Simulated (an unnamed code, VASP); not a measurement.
# How long does HSE06 take for Ba3Sr5Ti8O24?

The system is an interface cell of composition Ba3Sr5Ti8O24. A run at the HSE06 level (40 atoms, 4×4×1 k mesh) needed 21 s in the unnamed code, on one NVIDIA GB200 GPU and 8 threads of an Arm Neoverse V2.

Cell: 40 atoms, edges of 3.891, 3.891 and 31.528 Å, angles of 90°. Single points with forces, populations and analysis of states, computed with the unnamed code. Settings: a 4×4×1 k mesh; no spin polarisation. Each one ran with one NVIDIA GB200 GPU and 8 threads of an Arm Neoverse V2.
- r²SCAN (plane waves to 500 eV with PAW): 2.9 s; gap 2.21 eV, largest force 0.037 eV/Å
- HSE06 (plane waves to 420 eV with PAW): 21 s; gap 3.25 eV, largest force 0.082 eV/Å

No cost ratio is given, since the runs differ in settings.

The cell is the same as above. Single points with forces and stress, computed with VASP 6.6.1. Settings: no spin polarisation.
- PBEsol (plane waves to 520 eV with PAW (Ba_sv, O, Sr_sv, Ti_sv); 5×5×1 mesh): gap 1.85 eV, largest force 0.051 eV/Å
- r²SCAN (plane waves to 580 eV with PAW (Ba_sv, O, Sr_sv, Ti_sv); 4×4×1 mesh): gap 2.21 eV, largest force 0.075 eV/Å

The HSE06 run was launched with `dft run in.yaml --threads 8 --pin off --max-ram 118750MiB --runs-dir r --events-out ev --progress --plain --backend cuda --devices 0, --max-vram 170GiB`.

Times are wall-clock times, each measured once on a shared host, where other jobs can slow it. Other jobs may have used the GPU too. The times of the unnamed code are those of a development build of December 2026. Gaps lie between the cell's highest filled and lowest empty level on the k mesh. The results hold for the settings shown, and need not be converged.
